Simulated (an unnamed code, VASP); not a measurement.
# Timings for Be16H: r²SCAN

The system is a supercell of composition Be16H. A relaxation of the atoms at the r²SCAN level (17 atoms, 4×4×3 k mesh) finished in 47 s in the unnamed code, on 2 threads of an Arm Neoverse V2.

Starting cell: 17 atoms, edges of 4.580, 3.966 and 7.177 Å, angles of 90°, 7.67 Å³ per atom. Relaxation of the atoms, run with the unnamed code. Settings: plane waves to 500 eV with PAW; a 4×4×3 k mesh; no spin polarisation. r²SCAN took 47 s on 2 threads of an Arm Neoverse V2. Result: no gap.

Starting cell: 17 atoms, edges of 4.580, 3.966 and 7.177 Å, angles of 90°, 7.67 Å³ per atom. Its atoms' positions may differ from those above. Relaxation of the atoms, run with VASP 6.6.1. Settings: plane waves to 520 eV with PAW (Be, H); a 5×5×3 k mesh; no spin polarisation; PBE. Result: no gap.

The r²SCAN run was launched with `dft run input.yaml --threads 2 --pin off --max-ram 5120MiB --backend cpu --events-out ev --progress --plain --runs-dir out`.

Each time is the wall time of a single run on a shared host, where other jobs can slow it. The times of the unnamed code are those of a development build of December 2026. Results belong to these settings; their convergence is not shown here.
